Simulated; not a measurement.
# What PBE and CCSD(T) cost for C4Si4

C4Si4 has 8 atoms, and is taken here with a charge of −1 and with spin multiplicity 2. A run at the CCSD(T)/def2-SVPD level (176 basis functions) took 3.1 min, on 4 threads of an Arm Neoverse V2, building on an earlier run. Every run below took under five minutes.

Neighbour distances: Si–Si 2.35 to 2.55 Å, Si–C 1.74 to 1.92 Å, C–C 1.28 to 1.35 Å. Single points, computed with an electronic-structure code. Settings: unrestricted; no search from other starts. Each run used 4 threads of an Arm Neoverse V2.

| Method | Basis | Energy (hartree) | Correlation energy (hartree) | Wall time | Notes |
| --- | --- | --- | --- | --- | --- |
| PBE-D4 | def2-TZVPD (320 functions) | −1309.56866 | – | 14 s | started from an earlier run; also forces |
| r²SCAN-D4 | def2-TZVPD (320 functions) | −1310.12004 | – | 42 s | started from an earlier run |
| HF | 6-31G (88 functions) | −1306.70936 | – | 2.7 s |  |
| HSE06-D4 | def2-TZVPD (320 functions) | −1309.61023 | – | 31 s | started from an earlier run |
| PBE0-D4 | def2-TZVPD (320 functions) | −1309.64192 | – | 93 s | started from an earlier run |
| r²SCAN0-D4 | def2-TZVPD (320 functions) | −1310.06099 | – | 3.4 min | started from an earlier run |
| MP2 | def2-TZVPD (320 functions) | −1308.01685 | −0.99031 | 82 s | 24 frozen orbitals; started from an earlier run |
| RPA@PBE | def2-TZVPD (320 functions) | −1308.60538 | −1.69320 | 19 s | 24 frozen orbitals; started from an earlier run |
| CCSD(T) | def2-SVPD (176 functions) | −1307.45266 | −0.99107 | 3.1 min | 24 frozen orbitals; started from an earlier run |

No ratio to PBE-D4/def2-TZVPD is drawn for the higher levels, since the runs differ in settings. ⟨S²⟩ of the unrestricted determinant reaches 2.85, against 0.75 for a pure spin state. The T1 diagnostic reaches 0.065, so coupled cluster is less dependable here than usual.

The CCSD(T)/def2-SVPD run was launched with `dft run in.yaml --threads 4 --pin off --events-out ev --progress --plain --max-ram 4787MiB`.

Times are wall-clock times, each measured once on a shared host, where other jobs can slow it. The program was a development build of December 2026, and later builds may differ in speed. Results belong to these settings; their convergence is not shown here.
